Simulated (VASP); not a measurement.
# What PBE and r²SCAN cost for LiPd

The system is a crystal of composition LiPd. A run at the r²SCAN+SOC level (2 atoms, 8×8×8 k mesh) finished in 47 min in VASP, with 1 MPI rank on an Intel Xeon Platinum 8259CL (Cascade Lake).

Cell: 2 atoms, space group R-3m, edges of 4.473 Å, angles of 36.4°, 14.11 Å³ per atom. Single point with forces, stress and fields on a grid, computed with VASP 6.6.1. Settings: plane waves to 520 eV with PAW (Li_sv, Pd); an 11×11×11 k mesh; no spin polarisation. PBE took 1.7 min with 1 MPI rank on an Intel Xeon Platinum 8259CL (Cascade Lake). Result: no gap.

Another cell: 2 atoms, space group R-3m, edges of 4.818 Å, angles of 36.4°, 17.64 Å³ per atom. Single point with forces, stress, bands on a path and populations, run with VASP 6.6.1. Settings: plane waves to 520 eV with PAW (Li_sv, Pd); an 8×8×8 k mesh; noncollinear spin. r²SCAN+SOC took 47 min with 1 MPI rank on an Intel Xeon Platinum 8259CL (Cascade Lake).

The r²SCAN+SOC run was launched with `mpirun -np 1 vasp_ncl > vasp.out`.

Times are wall-clock times, each measured once on a shared host, where other jobs can slow it. Results belong to these settings; their convergence is not shown here.
